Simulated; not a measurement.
# TiSiH2 at 13 levels of theory: results, times and hardware

TiSiH2 has 4 atoms, and is taken here with a charge of +1 and with spin multiplicity 4, which need not be its ground state. A run at the CCSDT(Q)/def2-SVP level (59 basis functions) took 2.6 min, on 1 thread of an Arm Neoverse V2.

Neighbour distances: Ti–Si 2.50 Å, Si–H 1.49 Å. Single points, run with an electronic-structure code. Settings: def2-SVP (59 functions). Each run used 1 thread of an Arm Neoverse V2.

| Method | Energy (hartree) | Correlation energy (hartree) | Wall time | Notes |
| --- | --- | --- | --- | --- |
| BLYP | −1139.60972 | – | 37 s | unrestricted |
| PBE | −1139.20852 | – | 24 s | unrestricted |
| r²SCAN | −1139.53507 | – | 79 s | unrestricted; also forces |
| HF | −1138.04012 | – | 7.0 s | unrestricted |
| B3LYP | −1139.62809 | – | 9.0 s | unrestricted |
| PBE0 | −1139.26894 | – | 11 s | unrestricted; also forces |
| r²SCANh | −1139.52616 | – | 17 s | unrestricted |
| B2PLYP | −1139.20426 | – | 18 s | 14 frozen orbitals; unrestricted |
| MP2 | −1138.28953 | −0.25422 | 24 s | 10 frozen orbitals; restricted open-shell |
| RPA@PBE | −1138.29587 | −0.29912 | 34 s | 14 frozen orbitals; unrestricted |
| SC-NEVPT2(9,11) | −1138.16178 | – | 3.4 min | frozen core; restricted open-shell |
| BCCD | −1138.18160 | −0.14629 | 62 s | 14 frozen orbitals; restricted open-shell; also forces |
| CCSDT(Q) | −1138.19143 | −0.15131 | 2.6 min | 14 frozen orbitals; unrestricted |

No ratio to PBE is drawn for the higher levels, because of different settings or searches for a lower state. The T1 diagnostic reaches 0.061, so coupled cluster is less dependable here than usual.

The CCSDT(Q) run was launched with `dft run in.yaml --threads 1 --pin off --events-out ev --progress --plain --max-ram 2393MiB`.

Each time is the wall time of a single run on a host shared with other jobs, which makes it rough. The times of the program are those of a development build of December 2026. Unless noted, its times include a search for a lower state from other starts. The results hold for the settings shown, and need not be converged.
